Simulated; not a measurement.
# What PBE and PBE0 cost for C18H26Ge3

C18H26Ge3 has 47 atoms, and is taken here with a charge of +1 and with spin multiplicity 2. A run at the PBE0-D4/def2-TZVP level (858 basis functions) took 14 s, on one NVIDIA H100 GPU and 2 threads of an AMD EPYC 7R13 (Zen 3). Every run below took under a minute.

Neighbour distances: Ge–C 1.96 to 1.99 Å, C–C 1.37 to 1.46 Å, C–H 1.10 to 1.11 Å. Single points, run with an electronic-structure code. Settings: def2-TZVP (858 functions); unrestricted; no search from other starts; density fitting. Each run used one NVIDIA H100 GPU and 2 threads of an AMD EPYC 7R13 (Zen 3).
- PBE-D4 (started from an earlier run): 12 s; energy −6930.73466 hartree
- HF (started from an earlier run): 15 s; energy −6922.86786 hartree
- PBE0-D4: 14 s; energy −6930.97198 hartree

No ratio to PBE-D4 is drawn for PBE0-D4, since the runs differ in settings. ⟨S²⟩ of the unrestricted determinant reaches 1.84, against 0.75 for a pure spin state.

The PBE0-D4 run was launched with `dft run in.yaml --threads 2 --pin off --events-out ev --progress --plain --max-ram 32768MiB --backend cuda --devices 0, --max-vram 18GiB`.

Times are wall-clock times, each measured once on a shared host, where other jobs can slow it. Other jobs may have used the GPU too. The times of the program are those of a development build of December 2026. Results belong to these settings; their convergence is not shown here.
